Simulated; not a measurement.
# How long does B2GP-PLYP take for SiSbH4SeF?

SiSbH4SeF has 8 atoms, and is taken here with a charge of +1 and with spin multiplicity 2. A run at the B2GP-PLYP/def2-SVPD level (152 basis functions) took 3.8 s, on 4 threads of an AMD EPYC 9R45 (Zen 5). Every run below took under a minute.

Neighbour distances include: Sb–Se 2.57 Å, Si–Sb 2.57 Å, Si–F 1.60 Å, Sb–H 1.71 Å. Single points, computed with an electronic-structure code. Settings: unrestricted. Hardware for each run: 4 threads of an AMD EPYC 9R45 (Zen 5).

| Method | Basis | Energy (hartree) | Wall time | Notes |
| --- | --- | --- | --- | --- |
| r²SCANh-D4 | ANO-RCC-VTZP (231 functions) | −9302.81145 | 15 s | scalar-relativistic |
| B2GP-PLYP | def2-SVPD (152 functions) | −3031.68957 | 3.8 s | 19 frozen orbitals; core potential |

No cost ratio is given, since the runs differ in settings.

The B2GP-PLYP/def2-SVPD run was launched with `dft run in.yaml --threads 4 --pin off --events-out ev --progress --plain --max-ram 10444MiB`.

Each time is the wall time of a single run on a shared host, where other jobs can slow it. The times of the program are those of a development build of December 2026. Unless noted, its times include a search for a lower state from other starts. The results hold for the settings shown, and need not be converged.
